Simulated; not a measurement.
# Timings for SnH2O: PBE, CCSD(T) and more

SnH2O has 4 atoms, and is taken here as neutral and with spin multiplicity 1. A run at the CCSD(T)/def2-TZVPP level (109 basis functions) finished in 6.5 s, on 4 threads of an Intel Xeon at 2.5 GHz. Every run below took under ten seconds.

Neighbour distances: Sn–O 1.82 Å, Sn–H 1.71 Å. The geometry need not be a minimum. Single points, computed with an electronic-structure code. Settings: core potential. Each run used 4 threads of an Intel Xeon at 2.5 GHz.

| Method | Basis | Energy (hartree) | Correlation energy (hartree) | HOMO–LUMO gap (eV) | Wall time | Notes |
| --- | --- | --- | --- | --- | --- | --- |
| BLYP-D4 | def2-TZVPP (109 functions) | −290.63712 | – | – | 1.6 s |  |
| PBE-D4 | def2-TZVPP (109 functions) | −290.61136 | – | – | 1.4 s |  |
| B97M-V | def2-TZVPP (109 functions) | −290.66751 | – | – | 2.8 s |  |
| r²SCAN-D4 | def2-TZVPP (109 functions) | −290.72968 | – | – | 2.4 s |  |
| B3LYP-D4 | def2-TZVPP (109 functions) | −290.76497 | – | – | 1.3 s |  |
| PBE0-D4 | def2-TZVPP (109 functions) | −290.60657 | – | 4.75 | 1.3 s |  |
| ωB97M-V | def2-TZVPP (109 functions) | −290.60561 | – | – | 3.8 s |  |
| B2PLYP | def2-TZVPP (109 functions) | −290.43224 | – | – | 3.2 s | 5 frozen orbitals |
| MP2 | def2-QZVPP (199 functions) | −290.13667 | −0.81393 | – | 5.5 s | 5 frozen orbitals |
| RPA@PBE | def2-TZVPP (109 functions) | −290.13060 | −0.85833 | – | 4.9 s | 5 frozen orbitals |
| CCSD(T) | def2-TZVPP (109 functions) | −289.91629 | −0.60016 | – | 6.5 s | 5 frozen orbitals |

With matching settings and hardware, ωB97M-V/def2-TZVPP took about 2.6 times as long as PBE-D4/def2-TZVPP, B2PLYP/def2-TZVPP about 2.2 times and CCSD(T)/def2-TZVPP about 4.6 times. No ratio to PBE-D4/def2-TZVPP is drawn for MP2/def2-QZVPP or RPA@PBE/def2-TZVPP, because of different settings or possibly different loads on the hosts.

The CCSD(T)/def2-TZVPP run was launched with `dft run in.yaml --threads 4 --pin off --events-out ev --progress --plain --max-ram 9574MiB`.

Each time is the wall time of a single run on a host shared with other jobs, which makes it rough. The program was a development build of December 2026, and later builds may differ in speed. Unless noted, its times include a search for a lower state from other starts. Results belong to these settings; their convergence is not shown here.
